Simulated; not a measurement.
Cu2Se2 at 5 levels of theory: results, times and hardware

Cu2Se2 has 4 atoms, and is taken here as neutral and with spin multiplicity 3, which need not be its ground state. A run at the PBE0-D4/def2-TZVP level (186 basis functions) finished in 12 s, on 4 threads of an Arm Neoverse V2, building on an earlier run.

Neighbour distances: Cu–Se 2.30 Å, Cu–Cu 2.49 Å. Single points, run with an electronic-structure code. Settings: def2-TZVP (186 functions); unrestricted; no search from other starts; started from an earlier run. Each run used 4 threads of an Arm Neoverse V2.

Method     Energy (hartree)  Wall time
LDA        −8071.93276       2.7 s
PBE-D4     −8083.07783       5.0 s
r²SCAN-D4  −8084.22607       13 s
HF         −8077.63681       23 s
PBE0-D4    −8083.19793       12 s

No ratio to PBE-D4 is drawn for r²SCAN-D4 or PBE0-D4, because of a start from an earlier run.

The PBE0-D4 run was launched with:
    dft run in.yaml --threads 4 --pin off --events-out ev --progress --plain --max-ram 4787MiB

Times are wall-clock times, each measured once on a shared host, where other jobs can slow it. The times of the program are those of a development build of December 2026. The results hold for the settings shown, and need not be converged.
